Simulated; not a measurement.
# What LDA and r²SCAN cost for Ru34Sn

The system is a supercell of composition Ru34Sn. A run at the r²SCAN level (35 atoms, 2×2×2 k mesh) needed 6.8 s, on one NVIDIA H100 GPU and 2 threads of an AMD EPYC 7R13 (Zen 3). Every run below took under ten seconds.

Cell: 35 atoms, edges of 8.168, 8.168 and 8.574 Å, angles of 90°, 90° and 120°, 14.15 Å³ per atom. Single points with forces, run with an electronic-structure code. Settings: a 2×2×2 k mesh; no spin polarisation. Each run used one NVIDIA H100 GPU and 2 threads of an AMD EPYC 7R13 (Zen 3).

| Method | Basis | Gap (eV) | Largest force (eV/Å) | Wall time |
| --- | --- | --- | --- | --- |
| LDA | PAW (an earlier set), 420 eV | none | 0.232 | 6.3 s |
| PBEsol | PAW (an earlier set), 420 eV | none | 0.138 | 7.2 s |
| r²SCAN | PAW (an earlier set), 500 eV | none | 0.111 | 6.8 s |

No ratio to LDA is drawn for r²SCAN, since the runs differ in settings.

Times are wall-clock times, each measured once on a shared host, where other jobs can slow it. Other jobs may have used the GPU too. The times of the program are those of a development build of December 2026. The results hold for the settings shown, and need not be converged.
